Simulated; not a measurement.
# C6H7ClN2: results and run times by method

C6H7ClN2 (SMILES CCc1cnncc1Cl) has 16 atoms, and is taken here as neutral and with spin multiplicity 1. A run at the r²SCAN-D4/def2-SVP level (165 basis functions) needed 2.8 s, on 4 threads of an Arm Neoverse V1. Every run below took under ten seconds.

Neighbour distances include: C–Cl 1.73 Å, N–N 1.30 Å, C–N 1.31 to 1.32 Å, C–C 1.39 to 1.53 Å. Single points, computed with an electronic-structure code. Each one ran with 4 threads of an Arm Neoverse V1.
- r²SCAN-D4 (def2-SVP, 165 functions; no search from other starts): 2.8 s; energy −801.89703 hartree
- HF (STO-3G, 56 functions): 0.30 s; energy −790.51777 hartree

No cost ratio is given, since the runs differ in settings.

The r²SCAN-D4/def2-SVP run was launched with `dft run input.yaml --threads 4 --pin off --max-ram 7830MiB --events-out events.jsonl --progress --plain --runs-dir runs`.

Times are wall-clock times, each measured once on a host shared with other jobs, which makes it rough. The program was a development build of December 2026, and later builds may differ in speed. Unless noted, its times include a search for a lower state from other starts. Results belong to these settings; their convergence is not shown here.
